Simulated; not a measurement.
# In3Se: results and run times by method

The system is a crystal of composition In3Se. A relaxation of cell and atoms at the r²SCAN level (8 atoms, 6×6×8 k mesh) took 17 min, on 1 thread of an Arm Neoverse V2.

Starting cell: 8 atoms, space group P6_3/mmc, edges of 6.851, 6.851 and 5.499 Å, angles of 90°, 90° and 120°, 27.94 Å³ per atom. Relaxations of cell and atoms, run with an electronic-structure code. Settings: a 6×6×8 k mesh; no spin polarisation.
- PBE (plane waves to 420 eV with PAW): 5.0 min on 1 thread of an Intel Xeon Platinum 8259CL (Cascade Lake); relaxed volume 27.37 Å³/atom, no gap
- r²SCAN (plane waves to 500 eV with PAW; also fields on a grid): 17 min on 1 thread of an Arm Neoverse V2; relaxed volume 26.83 Å³/atom, no gap

No cost ratio is given, since the runs differ in hardware and settings.

The r²SCAN run was launched with `dft run input.yaml --threads 1 --pin off --max-ram 3072MiB --backend cpu --events-out ev --progress --plain --runs-dir out`.

Times are wall-clock times, each measured once on a shared host, where other jobs can slow it. The program was a development build of December 2026, and later builds may differ in speed. Results belong to these settings; their convergence is not shown here.
